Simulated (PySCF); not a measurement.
# How long does PBE0 take for C2H2CaO?

C2H2CaO has 6 atoms, and is taken here with a charge of +2 and with spin multiplicity 1. A run at the PBE0-D3(BJ)/def2-TZVP level (141 basis functions) finished in 4.2 s in PySCF, on 1 thread of an Arm Neoverse V1.

Neighbour distances: Ca–C 2.48 Å, C–O 1.13 Å, C–C 1.38 Å, C–H 1.11 Å. Single points, computed with PySCF 2.14.0 (with in-house routines). Settings: def2-TZVP (141 functions); density fitting. Each one ran with 1 thread of an Arm Neoverse V1.
- PBE-D3(BJ): 6.9 s; energy −829.24956 hartree, HOMO–LUMO gap 4.28 eV
- TPSS-D3(BJ): 11 s; energy −829.70127 hartree, HOMO–LUMO gap 4.54 eV
- HF: 1.2 s; energy −828.00426 hartree, HOMO–LUMO gap 11.51 eV
- PBE0-D3(BJ): 4.2 s; energy −829.29721 hartree, HOMO–LUMO gap 6.41 eV
- ωB97X-D3(BJ): 5.2 s; energy −829.68896 hartree, HOMO–LUMO gap 10.52 eV

At the same numerical settings on the same kind of machine, PBE0-D3(BJ) took about 0.62 times as long as PBE-D3(BJ). A ratio under one can come from fewer iterations or a quieter host. No ratio to PBE-D3(BJ) is drawn for TPSS-D3(BJ), since the runs differ in settings.

Times are wall-clock times, each measured once on a shared host, where other jobs can slow it. Results belong to these settings; their convergence is not shown here.
